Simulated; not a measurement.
# What PBE and PBE0 cost for CuNH3F3

CuNH3F3 has 8 atoms, and is taken here as neutral and with spin multiplicity 1. A run at the PBE0-D4/def2-TZVPD level (232 basis functions) needed 3.9 s, on 4 threads of an Arm Neoverse V1. Every run below took under ten seconds.

Neighbour distances: Cu–F 1.84 to 1.90 Å, Cu–N 2.05 Å, N–H 1.01 to 1.02 Å. Single points, run with an electronic-structure code. Settings: def2-TZVPD (232 functions); no search from other starts. Each run used 4 threads of an Arm Neoverse V1.

| Method | Energy (hartree) | HOMO–LUMO gap (eV) | Wall time | Notes |
| --- | --- | --- | --- | --- |
| LDA | −1991.65752 | 0.79 | 1.5 s | started from an earlier run |
| PBE-D4 | −1996.20273 | 0.89 | 2.6 s | started from an earlier run |
| PBE0-D4 | −1996.15723 | 3.68 | 3.9 s |  |

No ratio to PBE-D4 is drawn for PBE0-D4, since the runs differ in settings.

The PBE0-D4 run was launched with `dft run in.yaml --threads 4 --pin off --events-out ev --progress --plain --max-ram 4787MiB`.

Times are wall-clock times, each measured once on a host shared with other jobs, which makes it rough. The times of the program are those of a development build of December 2026. The results hold for the settings shown, and need not be converged.
